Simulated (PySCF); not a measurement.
# What BP86 and PBE0 cost for C2H3BFN

C2H3BFN (SMILES C#CB(N)F) has 8 atoms, and is taken here as neutral and with spin multiplicity 1. A run at the PBE0/def2-SVP level (85 basis functions) needed 25 s in PySCF, on 1 thread of an Intel Xeon at 2.7 GHz. Every run below took under a minute.

Neighbour distances include: B–F 1.34 Å, C–C 1.20 Å, B–N 1.39 Å, B–C 1.53 Å. Single points with forces, run with PySCF 2.14.0. Each run used 1 thread of an Intel Xeon at 2.7 GHz.

| Method | Basis | Energy (hartree) | HOMO–LUMO gap (eV) | Dipole (D) | Wall time | Notes |
| --- | --- | --- | --- | --- | --- | --- |
| BP86 | 6-31G (51 functions) | −257.44364 | 5.50 | 2.62 | 18 s |  |
| HF | def2-SVP (85 functions) | −255.92168 | 14.46 | 2.51 | 5.7 s |  |
| B3LYP | 6-31G* (81 functions) | −257.50730 | 7.24 | 2.31 | 26 s | Cartesian functions |
| PBE0 | def2-SVP (85 functions) | −257.02982 | 7.69 | 2.47 | 25 s |  |

On like hardware and at like settings, PBE0/def2-SVP took about 4.4 times as long as HF/def2-SVP. No ratio to HF/def2-SVP is drawn for B3LYP/6-31G*, since the runs differ in settings.

The PBE0/def2-SVP run was launched with `OMP_NUM_THREADS=1 python input.py`.

Each time is the wall time of a single run on a host shared with other jobs, which makes it rough. The results hold for the settings shown, and need not be converged.
